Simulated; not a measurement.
# What r²SCAN and CCSD(T) cost for C6H4FNS

C6H4FNS (SMILES Fc1cc2[nH]ccc2s1) has 13 atoms, and is taken here as neutral and with spin multiplicity 1. A run at the CCSD(T)/def2-SVP level (150 basis functions) needed 36 s, on 4 threads of an Arm Neoverse V2.

Neighbour distances include: C–S 1.73 to 1.75 Å, C–F 1.32 Å, C–N 1.37 Å, C–C 1.36 to 1.43 Å. Single points, run with an electronic-structure code. Each run used 4 threads of an Arm Neoverse V2.

| Method | Basis | Energy (hartree) | Correlation energy (hartree) | Wall time | Notes |
| --- | --- | --- | --- | --- | --- |
| MP2 | def2-TZVPP (346 functions) | −782.62779 | −1.56077 | 10 s | 13 frozen orbitals |
| CCSD(T) | def2-SVP (150 functions) | −781.82812 | −1.34126 | 36 s | 13 frozen orbitals |

No cost ratio is given, since the runs differ in settings.

Another geometry was used too. Neighbour distances include: C–S 1.73 to 1.75 Å, C–F 1.34 Å, C–N 1.36 to 1.37 Å, C–C 1.36 to 1.41 Å. Single point, run with an electronic-structure code. Settings: def2-SVP (150 functions); no search from other starts. r²SCAN-D4 took 1.6 s on 4 threads of an Arm Neoverse V2. Result: energy −783.16763 hartree.

The CCSD(T)/def2-SVP run was launched with `dft run input.yaml --threads 4 --pin off --max-ram 7830MiB --events-out events.jsonl --progress --plain --runs-dir runs`.

Times are wall-clock times, each measured once on a host shared with other jobs, which makes it rough. The times of the program are those of a development build of December 2026. Unless noted, its times include a search for a lower state from other starts. Results belong to these settings; their convergence is not shown here.
